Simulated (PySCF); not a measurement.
# The cost of calculations on SiHSF3

The system is SiHSF3 in a periodic box. A run at the G₀W₀@PBE0 level (6 atoms, 1×1×1 k mesh) took 24 s in PySCF, on 2 threads of an Intel Xeon Platinum 8175M (Skylake), building on an earlier run.

Cell: 6 atoms, edges of 12.000, 13.000 and 12.000 Å, angles of 90°. Single points, run with PySCF 2.14.0. Settings: Gaussian basis def2-svp (all-electron); a 1×1×1 k mesh; no spin polarisation; integrals read from an earlier run. Each run used 2 threads of an Intel Xeon Platinum 8175M (Skylake).

| Method | Gap (eV) | Correlation energy (eV/atom) | Wall time | Notes |
| --- | --- | --- | --- | --- |
| RPA@PBE | – | −5.152 | 36 s | 13 frozen bands; time includes a second solve with a finite-size correction |
| G₀W₀@PBE0 | 12.96 | – | 24 s | 13 frozen bands |

No ratio is drawn from the two times, because of a start from an earlier run. The 12.96 eV of G₀W₀@PBE0 is a quasiparticle gap; its starting point has 8.71 eV.

The G₀W₀@PBE0 run was launched with `OMP_NUM_THREADS=2 python -u run.py > log`.

Times are wall-clock times, each measured once on a shared host, where other jobs can slow it. Gaps lie between the cell's highest filled and lowest empty level on the k mesh. Results belong to these settings; their convergence is not shown here.
